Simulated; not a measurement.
# How long does CCSD(T) take for C2H7GeN?

C2H7GeN (SMILES C1[CH2][GeH2][NH]1) has 11 atoms, and is taken here as neutral and with spin multiplicity 1. A run at the CCSD(T)/def2-SVP level (109 basis functions) finished in 10 s, on 2 threads of an Intel Xeon. Every run below took under a minute.

Neighbour distances include: Ge–N 1.86 Å, Ge–C 1.99 Å, C–N 1.47 Å, C–C 1.56 Å. Single points, run with an electronic-structure code. Hardware for each run: 2 threads of an Intel Xeon.
- MP2 (def2-TZVPP, 239 functions; 12 frozen orbitals): 6.6 s; energy −2210.46068 hartree, correlation energy −0.81412 hartree
- CCSD(T) (def2-SVP, 109 functions; 12 frozen orbitals): 10 s; energy −2209.97034 hartree, correlation energy −0.74093 hartree

No cost ratio is given, since the runs differ in settings.

Neighbour distances at the start include: Ge–N 1.87 Å, Ge–C 1.99 Å, C–N 1.48 Å, C–C 1.56 Å. Geometry optimisation, run with an electronic-structure code. Settings: def2-TZVP (183 functions). PBE0-D4 took 13 s on 4 threads of an Intel Xeon 6975P-C (Granite Rapids). Result: energy −2211.78451 hartree, dipole 0.91 D.

Another geometry was used too. Neighbour distances include: Ge–N 1.83 Å, Ge–C 1.99 Å, C–N 1.47 Å, C–C 1.54 Å. Single point, run with an electronic-structure code. Settings: def2-SVP (109 functions); no search from other starts. r²SCAN-D4 took 2.0 s on 2 threads of an Intel Xeon. Result: energy −2211.69738 hartree.

The CCSD(T)/def2-SVP run was launched with `dft run input.yaml --threads 2 --pin off --max-ram 4350MiB --events-out events.jsonl --progress --plain --runs-dir runs`.

Each time is the wall time of a single run on a shared host, where other jobs can slow it. The program was a development build of December 2026, and later builds may differ in speed. Unless noted, its times include a search for a lower state from other starts. Results belong to these settings; their convergence is not shown here.
